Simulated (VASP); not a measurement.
# ZrNb2N3 at 2 levels of theory: results, times and hardware

The system is a crystal of composition ZrNb2N3. A run at the r²SCAN level (6 atoms, 10×10×6 k mesh) needed 57 min in VASP, with 1 MPI rank on an AMD EPYC (Zen 5).

Cell: 6 atoms, space group Cm, edges of 5.363, 5.363 and 5.647 Å, angles of 107.3°, 107.3° and 33.7°, 14.27 Å³ per atom. Single points with forces, stress and fields on a grid, computed with VASP 6.6.1. Settings: a 10×10×6 k mesh; no spin polarisation.

| Method | Basis | Gap (eV) | Pressure (GPa) | Largest force (eV/Å) | Wall time | Hardware |
| --- | --- | --- | --- | --- | --- | --- |
| PBE | PAW (N, Nb_sv, Zr_sv), 600 eV | none | −0.3 | 0.044 | 16 min | 1 MPI rank, Intel Xeon |
| r²SCAN | PAW (N, Nb_sv, Zr_sv), 660 eV | none | −1.6 | 0.157 | 57 min | 1 MPI rank, AMD EPYC (Zen 5) |

No ratio is drawn from the two times, since the runs differ in hardware and settings. The time of r²SCAN includes a first step with PBE, which took 16 min.

Each step of the r²SCAN run was launched with `mpirun -np 1 vasp_std > vasp.out`.

Times are wall-clock times, each measured once on a shared host, where other jobs can slow it. Results belong to these settings; their convergence is not shown here.
